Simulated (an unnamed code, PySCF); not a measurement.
# C7H6FN at 4 levels of theory: results, times and hardware

C7H6FN (SMILES C=Cc1ccnc(F)c1) has 15 atoms, and is taken here as neutral and with spin multiplicity 1. A run at the CCSD(T)/def2-SVP level (156 basis functions) finished in 4.6 min in the unnamed code, on 2 threads of an AMD EPYC (Zen 3).

Neighbour distances: C–F 1.34 Å, C–N 1.31 to 1.34 Å, C–C 1.34 to 1.47 Å, C–H 1.09 to 1.10 Å. Single points, computed with the unnamed code. Hardware for each run: 2 threads of an AMD EPYC (Zen 3).

| Method | Basis | Energy (hartree) | Correlation energy (hartree) | Wall time | Notes |
| --- | --- | --- | --- | --- | --- |
| MP2 | def2-TZVPP (363 functions) | −424.13443 | −1.53637 | 92 s | 9 frozen orbitals |
| CCSD(T) | def2-SVP (156 functions) | −423.45954 | −1.34357 | 4.6 min | 9 frozen orbitals |

No ratio is drawn from the two times, since the runs differ in settings.

Another geometry was used too. Neighbour distances: C–F 1.34 Å, C–N 1.31 to 1.33 Å, C–C 1.33 to 1.46 Å, C–H 1.08 Å. Single point, computed with PySCF 2.14.0 (with in-house routines). Settings: def2-SVP (156 functions); density fitting; continuum solvent, dichloromethane; B3LYP. Result: energy −424.62252 hartree, HOMO–LUMO gap 5.37 eV, dipole 4.53 D.

Another geometry was used too. Neighbour distances: C–F 1.34 Å, C–N 1.31 to 1.32 Å, C–C 1.33 to 1.46 Å, C–H 1.08 Å. Single point, computed with the unnamed code. Settings: def2-SVP (156 functions); no search from other starts. r²SCAN-D4 took 12 s on 2 threads of an AMD EPYC (Zen 3). Result: energy −424.38497 hartree, HOMO–LUMO gap 4.17 eV.

The CCSD(T)/def2-SVP run was launched with `dft run input.yaml --threads 2 --pin off --max-ram 5220MiB --events-out events.jsonl --progress --plain --runs-dir runs`.

Times are wall-clock times, each measured once on a host shared with other jobs, which makes it rough. The unnamed code was a development build of December 2026, and later builds may differ in speed. Unless noted, its times include a search for a lower state from other starts. Results belong to these settings; their convergence is not shown here.
